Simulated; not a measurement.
C3H4S: results and run times by method

C3H4S (SMILES C=CC=S) has 8 atoms, and is taken here as neutral and with spin multiplicity 1. A run at the CCSD(T)/def2-TZVPP level (191 basis functions) needed 51 s, on 2 threads of an Arm Neoverse V1. Every run below took under a minute.

Neighbour distances: C–S 1.62 Å, C–C 1.34 to 1.44 Å, C–H 1.08 to 1.09 Å. Single points, run with an electronic-structure code. Hardware for each run: 2 threads of an Arm Neoverse V1.

Method     Basis                       Energy (hartree)  Correlation energy (hartree)  HOMO–LUMO gap (eV)  Dipole (D)  Wall time  Notes
LDA        def2-TZVPP (191 functions)  −512.46161        –                             1.62                –           1.2 s
BLYP-D4    def2-TZVPP (191 functions)  −514.89271        –                             1.71                –           2.1 s
B97M-V     def2-TZVPP (191 functions)  −514.83196        –                             2.15                –           10 s
r²SCAN-D4  def2-TZVPP (191 functions)  −514.82909        –                             1.99                3.01        5.5 s      also forces
BHLYP-D4   def2-TZVPP (191 functions)  −514.85686        –                             5.92                –           2.8 s
HSE06-D4   def2-TZVPP (191 functions)  −514.63234        –                             3.01                –           3.0 s
PBE0-D4    def2-TZVPP (191 functions)  −514.64663        –                             3.79                –           2.8 s
PBE-QIDH   def2-TZVPP (191 functions)  −514.53371        –                             –                   –           5.5 s      8 frozen orbitals
MP2        def2-QZVPP (361 functions)  −514.18517        −0.69399                      –                   –           20 s       8 frozen orbitals
RPA@PBE    def2-TZVPP (191 functions)  −514.50827        −1.07654                      –                   –           5.5 s      8 frozen orbitals
CCSD(T)    def2-TZVPP (191 functions)  −514.19475        −0.71999                      –                   –           51 s       8 frozen orbitals

At the same numerical settings on the same kind of machine, PBE-QIDH/def2-TZVPP took about 4.4 times as long as LDA/def2-TZVPP, RPA@PBE/def2-TZVPP about 4.4 times and CCSD(T)/def2-TZVPP about 41 times. No ratio to LDA/def2-TZVPP is drawn for r²SCAN-D4/def2-TZVPP or MP2/def2-QZVPP, since the runs differ in settings.

The CCSD(T)/def2-TZVPP run was launched with:
    dft run in.yaml --threads 2 --pin off --events-out ev --progress --plain --max-ram 4352MiB

Times are wall-clock times, each measured once on a host shared with other jobs, which makes it rough. The times of the program are those of a development build of December 2026. Unless noted, its times include a search for a lower state from other starts. Results belong to these settings; their convergence is not shown here.
